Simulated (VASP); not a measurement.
# What PBE and r²SCAN cost for RbPH2O4

The system is a crystal of composition RbPH2O4. A run at the r²SCAN level (16 atoms, 5×4×3 k mesh) needed 15 min in VASP, with 1 MPI rank on an Intel Xeon Platinum 8488C (Sapphire Rapids).

Cell: 16 atoms, space group P2_1/m, edges of 4.902, 6.217 and 7.546 Å, angles of 90°, 108.1° and 90°, 13.66 Å³ per atom. Single points with forces, stress and field gradients, computed with VASP 6.6.1. Settings: a 5×4×3 k mesh; no spin polarisation.
- PBE (plane waves to 520 eV with PAW (H, O, P, Rb_sv)): 4.9 min with 1 MPI rank on an Intel Xeon Platinum 8259CL (Cascade Lake); gap 5.11 eV, pressure 0.1 GPa, largest force 0.155 eV/Å
- PBEsol (plane waves to 520 eV with PAW (H, O, P, Rb_sv)): 5.1 min with 1 MPI rank on an Intel Xeon Platinum 8259CL (Cascade Lake); gap 5.01 eV, pressure −1.7 GPa, largest force 0.312 eV/Å
- r²SCAN (plane waves to 580 eV with PAW (H, O, P, Rb_sv)): 15 min with 1 MPI rank on an Intel Xeon Platinum 8488C (Sapphire Rapids); gap 5.73 eV, pressure −3.8 GPa, largest force 0.825 eV/Å

No ratio to PBE is drawn for r²SCAN, since the runs differ in hardware and settings. The time of r²SCAN includes a first step with PBE, which took 5.3 min.

Each step of the r²SCAN run was launched with `mpirun -np 1 vasp_std > vasp.out`.

Times are wall-clock times, each measured once on a host shared with other jobs, which makes it rough. Gaps are read on the k mesh, which can miss the band edges. Results belong to these settings; their convergence is not shown here.
